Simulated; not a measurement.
# What ωB97X-V and PBE0-DH cost for CH2BNO2

CH2BNO2 has 7 atoms, and is taken here with a charge of +1 and with spin multiplicity 2. A run at the PBE0-DH/6-31G* level (74 basis functions) took 6.5 s, on 2 threads of an Intel Xeon Platinum 8581C (Emerald Rapids). Every run below took under a minute.

Neighbour distances include: C–O 1.39 Å, B–O 1.33 to 1.44 Å, C–N 1.28 Å, B–N 1.49 Å. Single points, run with an electronic-structure code. Each run used 2 threads of an Intel Xeon Platinum 8581C (Emerald Rapids).

| Method | Basis | Energy (hartree) | Wall time | Notes |
| --- | --- | --- | --- | --- |
| ωB97X-V | def2-mTZVPP (120 functions) | −269.02757 | 16 s | restricted open-shell |
| PBE0-DH | 6-31G* (74 functions) | −268.68840 | 6.5 s | 5 frozen orbitals; unrestricted; also forces |

No cost ratio is given, since the runs differ in settings.

The PBE0-DH/6-31G* run was launched with `dft run in.yaml --threads 2 --pin off --events-out ev --progress --plain --max-ram 4352MiB`.

Each time is the wall time of a single run on a host shared with other jobs, which makes it rough. The times of the program are those of a development build of December 2026. Unless noted, its times include a search for a lower state from other starts. The results hold for the settings shown, and need not be converged.
